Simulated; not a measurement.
# What PBE and HSE06 cost for Ga16As15H

The system is a supercell of composition Ga16As15H with a charge of −1 per cell. A run at the HSE06 level (32 atoms, 1×1×1 shifted k mesh) needed 59 s, on one NVIDIA H100 GPU and 2 threads of an AMD EPYC 7R13 (Zen 3), building on an earlier run. Every run below took under a minute.

Cell: 32 atoms, edges of 9.812 Å, angles of 109.5°, 22.72 Å³ per atom. Single points with forces, run with an electronic-structure code. Settings: a 1×1×1 shifted k mesh; spin-polarised; total moment held. Each run used one NVIDIA H100 GPU and 2 threads of an AMD EPYC 7R13 (Zen 3).

| Method | Basis | Gap (eV) | Largest force (eV/Å) | Net moment (μB) | Wall time | Notes |
| --- | --- | --- | --- | --- | --- | --- |
| LDA | PAW (an earlier set), 420 eV | 0.15 | 0.218 | 1.00 | 4.6 s |  |
| PBE | PAW (an earlier set), 550 eV | 0.26 | 0.015 | 1.00 | 6.2 s |  |
| r²SCAN | PAW (an earlier set), 500 eV | 0.53 | 0.237 | 1.00 | 6.0 s |  |
| HSE06 | PAW (an earlier set), 420 eV | – | 0.237 | – | 59 s | started from an earlier run; also populations, field gradients and analysis of states |

No ratio to PBE is drawn for r²SCAN or HSE06, since the runs differ in settings. At one k point in this cell, the results of HSE06 may be off.

Each time is the wall time of a single run on a host shared with other jobs, which makes it rough. Other jobs may have used the GPU too. The times of the program are those of a development build of December 2026. With spin, its times can include a search for a lower state. Gaps lie between the cell's highest filled and lowest empty level on the k mesh. The 1×1×1 mesh is coarse, and a denser one would cost more. The results hold for the settings shown, and need not be converged.
